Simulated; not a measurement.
# The cost of calculations on C3H7FO

C3H7FO (SMILES C[OH+]C[CH]F) has 12 atoms, and is taken here with a charge of +1 and with spin multiplicity 2. A run at the r²SCAN-D4/def2-SVP level (105 basis functions) finished in 4.8 s, on 2 threads of an Intel Xeon at 2.5 GHz (Skylake/Cascade Lake). Every run below took under ten seconds.

Neighbour distances include: C–F 1.32 Å, C–O 1.45 to 1.56 Å, C–C 1.44 Å, O–H 0.98 Å. Single points, computed with an electronic-structure code. Settings: unrestricted. Hardware for each run: 2 threads of an Intel Xeon at 2.5 GHz (Skylake/Cascade Lake).
- r²SCAN-D4 (def2-SVP, 105 functions; no search from other starts): 4.8 s; energy −292.84625 hartree
- HF (STO-3G, 32 functions): 0.53 s; energy −287.91660 hartree

No cost ratio is given, since the runs differ in settings.

The r²SCAN-D4/def2-SVP run was launched with `dft run input.yaml --threads 2 --pin off --max-ram 4350MiB --events-out events.jsonl --progress --plain --runs-dir runs`.

Each time is the wall time of a single run on a host shared with other jobs, which makes it rough. The program was a development build of December 2026, and later builds may differ in speed. Unless noted, its times include a search for a lower state from other starts. Results belong to these settings; their convergence is not shown here.
